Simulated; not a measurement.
# The cost of calculations on AlB2H5S

AlB2H5S has 9 atoms, and is taken here as neutral and with spin multiplicity 1. A run at the CCSD(T)/def2-TZVPP level (216 basis functions) finished in 85 s, on 2 threads of an Arm Neoverse V1. Every run below took under five minutes.

Neighbour distances include: B–S 1.74 Å, Al–B 2.15 to 2.40 Å, B–B 1.53 Å, S–H 1.35 Å. Single points, computed with an electronic-structure code. Settings: def2-TZVPP (216 functions). Hardware for each run: 2 threads of an Arm Neoverse V1.

| Method | Energy (hartree) | Correlation energy (hartree) | HOMO–LUMO gap (eV) | Wall time | Notes |
| --- | --- | --- | --- | --- | --- |
| PBE-D4 | −692.93592 | – | – | 3.2 s |  |
| r²SCAN-D4 | −693.24062 | – | – | 7.0 s |  |
| B3LYP-D4 | −693.39381 | – | – | 3.7 s |  |
| PBE0-D4 | −693.00468 | – | 4.90 | 4.5 s |  |
| ωB97M-V | −693.24938 | – | – | 14 s |  |
| CCSD(T) | −692.27191 | −0.55440 | – | 85 s | 12 frozen orbitals |

At the same numerical settings on the same kind of machine, r²SCAN-D4 took about 2.2 times as long as PBE-D4, ωB97M-V about 4.4 times and CCSD(T) about 27 times.

The CCSD(T) run was launched with `dft run in.yaml --threads 2 --pin off --events-out ev --progress --plain --max-ram 4352MiB`.

Each time is the wall time of a single run on a host shared with other jobs, which makes it rough. The times of the program are those of a development build of December 2026. Unless noted, its times include a search for a lower state from other starts. The results hold for the settings shown, and need not be converged.
